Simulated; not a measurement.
# How long does r²SCAN take for Si2NH5F?

Si2NH5F (SMILES N[SiH][SiH2]F) has 9 atoms, and is taken here as neutral and with spin multiplicity 2. A run at the r²SCAN-D4/def2-SVP level (89 basis functions) took 1.3 s, on 2 threads of an Intel Xeon 6975P-C (Granite Rapids). Every run below took under ten seconds.

Neighbour distances include: Si–Si 2.27 Å, Si–F 1.62 Å, Si–N 1.74 Å, Si–H 1.47 Å. Single points, run with an electronic-structure code. Settings: unrestricted. Hardware for each run: 2 threads of an Intel Xeon 6975P-C (Granite Rapids).

| Method | Basis | Energy (hartree) | Wall time | Notes |
| --- | --- | --- | --- | --- |
| r²SCAN-D4 | def2-SVP (89 functions) | −736.17531 | 1.3 s | no search from other starts |
| HF | STO-3G (33 functions) | −725.87004 | 0.12 s |  |

No ratio is drawn from the two times, since the runs differ in settings.

The r²SCAN-D4/def2-SVP run was launched with `dft run input.yaml --threads 2 --pin off --max-ram 4350MiB --events-out events.jsonl --progress --plain --runs-dir runs`.

Times are wall-clock times, each measured once on a host shared with other jobs, which makes it rough. The times of the program are those of a development build of December 2026. Unless noted, its times include a search for a lower state from other starts. The results hold for the settings shown, and need not be converged.
